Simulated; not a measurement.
# Timings for C4H5Li: HF and r²SCAN

C4H5Li (SMILES [Li][C]1=CCC1) has 10 atoms, and is taken here as neutral and with spin multiplicity 1. A run at the r²SCAN-D4/def2-SVP level (90 basis functions) needed 1.9 s, on 2 threads of an Arm Neoverse V1. Every run below took under ten seconds.

Neighbour distances: C–C 1.35 to 1.55 Å, Li–C 1.88 Å, C–H 1.09 Å. Single points, computed with an electronic-structure code. Each run used 2 threads of an Arm Neoverse V1.
- r²SCAN-D4 (def2-SVP, 90 functions; no search from other starts): 1.9 s; energy −162.63777 hartree
- HF (STO-3G, 30 functions): 0.12 s; energy −159.76157 hartree

No cost ratio is given, since the runs differ in settings.

The r²SCAN-D4/def2-SVP run was launched with `dft run input.yaml --threads 2 --pin off --max-ram 4350MiB --events-out events.jsonl --progress --plain --runs-dir runs`.

Times are wall-clock times, each measured once on a host shared with other jobs, which makes it rough. The times of the program are those of a development build of December 2026. Unless noted, its times include a search for a lower state from other starts. The results hold for the settings shown, and need not be converged.
